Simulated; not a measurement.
How long does CCSD(T) take for CH7B2NSi?

CH7B2NSi (SMILES C[Si]1(N)BB1) has 12 atoms, and is taken here as neutral and with spin multiplicity 1. A run at the CCSD(T)/def2-TZVPP level (264 basis functions) took 86 s, on 4 threads of a virtual AMD Turin. Every run below took under five minutes.

Neighbour distances include: Si–N 1.70 Å, Si–C 1.87 Å, B–Si 2.00 to 2.09 Å, B–B 1.47 Å. Single points, computed with an electronic-structure code. Hardware for each run: 4 threads of a virtual AMD Turin.

Method      Basis                       Energy (hartree)  Correlation energy (hartree)  HOMO–LUMO gap (eV)  Dipole (D)  Wall time  Notes
LDA         def2-TZVPP (264 functions)  −433.71345        –                             3.21                –           1.7 s
BLYP-D4     def2-TZVPP (264 functions)  −436.22833        –                             3.23                –           2.0 s
B97M-V      def2-TZVPP (264 functions)  −436.23218        –                             3.63                –           7.0 s
r²SCAN-D4   def2-TZVPP (264 functions)  −436.17204        –                             3.61                4.14        4.2 s      also forces
HSE06-D4    def2-TZVPP (264 functions)  −435.96697        –                             4.27                –           3.9 s
PBE0-D4     def2-TZVPP (264 functions)  −435.98333        –                             5.04                –           2.7 s
r²SCAN0-D4  def2-TZVPP (264 functions)  −436.15338        –                             5.27                –           3.8 s
B2PLYP      def2-TZVPP (264 functions)  −436.02447        –                             –                   –           5.5 s      9 frozen orbitals
MP2         def2-QZVPP (508 functions)  −435.48201        −0.77035                      –                   –           24 s       9 frozen orbitals
RPA@PBE     def2-TZVPP (264 functions)  −435.87674        −1.23170                      –                   –           6.0 s      9 frozen orbitals
CCSD(T)     def2-TZVPP (264 functions)  −435.49848        −0.80270                      –                   –           86 s       9 frozen orbitals

With matching settings and hardware, B2PLYP/def2-TZVPP took about 3.3 times as long as LDA/def2-TZVPP, RPA@PBE/def2-TZVPP about 3.6 times and CCSD(T)/def2-TZVPP about 52 times. No ratio to LDA/def2-TZVPP is drawn for r²SCAN-D4/def2-TZVPP or MP2/def2-QZVPP, since the runs differ in settings.

Times are wall-clock times, each measured once on a host shared with other jobs, which makes it rough. The program was a development build of December 2026, and later builds may differ in speed. Unless noted, its times include a search for a lower state from other starts. The results hold for the settings shown, and need not be converged.
